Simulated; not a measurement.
# Si2H4SO: results and run times by method

Si2H4SO (SMILES [SiH3]O[Si]S) has 8 atoms, and is taken here as neutral and with spin multiplicity 1. A run at the CCSD(T)/def2-QZVPP level (387 basis functions) finished in 8.0 s, on one NVIDIA H100 GPU and 2 threads of an AMD EPYC 7R13 (Zen 3). Every run below took under ten seconds.

Neighbour distances: Si–S 2.16 Å, Si–O 1.65 Å, S–H 1.34 Å, Si–H 1.48 to 1.49 Å. Single points, run with an electronic-structure code.

| Method | Basis | Energy (hartree) | Correlation energy (hartree) | HOMO–LUMO gap (eV) | Dipole (D) | Wall time | Hardware | Notes |
| --- | --- | --- | --- | --- | --- | --- | --- | --- |
| LDA | def2-TZVPP (213 functions) | −1050.70357 | – | 3.14 | – | 1.5 s | 2 threads, AMD EPYC 7R13 (Zen 3) |  |
| BLYP-D4 | def2-TZVPP (213 functions) | −1054.95300 | – | 3.21 | – | 2.1 s | 2 threads, AMD EPYC 7R13 (Zen 3) |  |
| B97M-V | def2-TZVPP (213 functions) | −1054.68129 | – | 3.59 | – | 8.1 s | 2 threads, AMD EPYC 7R13 (Zen 3) |  |
| r²SCAN-D4 | def2-TZVPP (213 functions) | −1054.83457 | – | 3.47 | 1.55 | 4.6 s | 2 threads, AMD EPYC 7R13 (Zen 3) | also forces |
| HSE06-D4 | def2-TZVPP (213 functions) | −1054.46618 | – | 4.27 | – | 4.1 s | 2 threads, AMD EPYC 7R13 (Zen 3) |  |
| PBE0-D4 | def2-TZVPP (213 functions) | −1054.49043 | – | 5.04 | – | 3.3 s | 2 threads, AMD EPYC 7R13 (Zen 3) |  |
| ωB97X-V | def2-TZVPP (213 functions) | −1054.77178 | – | 9.33 | – | 8.1 s | 2 threads, AMD EPYC 7R13 (Zen 3) |  |
| B2PLYP | def2-TZVPP (213 functions) | −1054.53944 | – | – | – | 7.5 s | 2 threads, AMD EPYC 7R13 (Zen 3) | 16 frozen orbitals |
| RPA@PBE | def2-TZVPP (213 functions) | −1053.78266 | −1.09496 | – | – | 6.0 s | 2 threads, AMD EPYC 7R13 (Zen 3) | 16 frozen orbitals |
| CCSD(T) | def2-TZVPP (213 functions) | −1053.45946 | −0.71142 | – | – | 1.8 s | 1 × NVIDIA H100 + 2 threads, AMD EPYC 7R13 (Zen 3) | 16 frozen orbitals |
| CCSD(T) | def2-QZVPP (387 functions) | −1053.54148 | −0.76003 | – | – | 8.0 s | 1 × NVIDIA H100 + 2 threads, AMD EPYC 7R13 (Zen 3) | 16 frozen orbitals |

With matching settings and hardware, ωB97X-V/def2-TZVPP took about as long as B97M-V/def2-TZVPP. No ratio to B97M-V/def2-TZVPP is drawn for the other higher levels, because of different hardware or settings or possibly different loads on the hosts.

The CCSD(T)/def2-QZVPP run was launched with `dft run in.yaml --threads 2 --pin off --events-out ev --progress --plain --max-ram 22528MiB --backend cuda --devices 0, --max-vram 18GiB`.

Times are wall-clock times, each measured once on a host shared with other jobs, which makes it rough. Other jobs may have used the GPU too. The times of the program are those of a development build of December 2026. Unless noted, its times include a search for a lower state from other starts. The results hold for the settings shown, and need not be converged.
